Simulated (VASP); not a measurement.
# LiTiH6O2F6: results and run times by method

The system is a crystal of composition LiTiH6O2F6. A run at the r²SCAN level (16 atoms, 4×4×4 k mesh) took 23 min in VASP, with 1 MPI rank on an AMD EPYC (Zen 5).

Cell: 16 atoms, space group P3, edges of 5.670, 5.670 and 5.978 Å, angles of 90°, 90° and 120°, 10.40 Å³ per atom. Single points with forces, stress, populations and field gradients, computed with VASP 6.6.1. Settings: a 4×4×4 k mesh; spin-polarised.

| Method | Basis | Gap (eV) | Pressure (GPa) | Largest force (eV/Å) | Net moment (μB) | Wall time | Hardware | Notes |
| --- | --- | --- | --- | --- | --- | --- | --- | --- |
| PBE+U | PAW (F, H, Li_sv, O, Ti_sv), 650 eV | 5.38 | 2.7 | 0.969 | 1.00 | 16 min | 1 MPI rank, Intel Xeon Platinum 8259CL (Cascade Lake) | U = 8 eV on Ti |
| r²SCAN | PAW (F, H, Li_sv, O, Ti_sv), 520 eV | 0.65 | – | 0.366 | 1.00 | 23 min | 1 MPI rank, AMD EPYC (Zen 5) |  |

No ratio is drawn from the two times, since the runs differ in hardware and settings. The time of r²SCAN includes a first step with PBE, which took 6.0 min.

Each step of the r²SCAN run was launched with `mpirun -np 1 vasp_std > vasp.out`.

Each time is the wall time of a single run on a host shared with other jobs, which makes it rough. Gaps are read on the k mesh, which can miss the band edges. The results hold for the settings shown, and need not be converged.
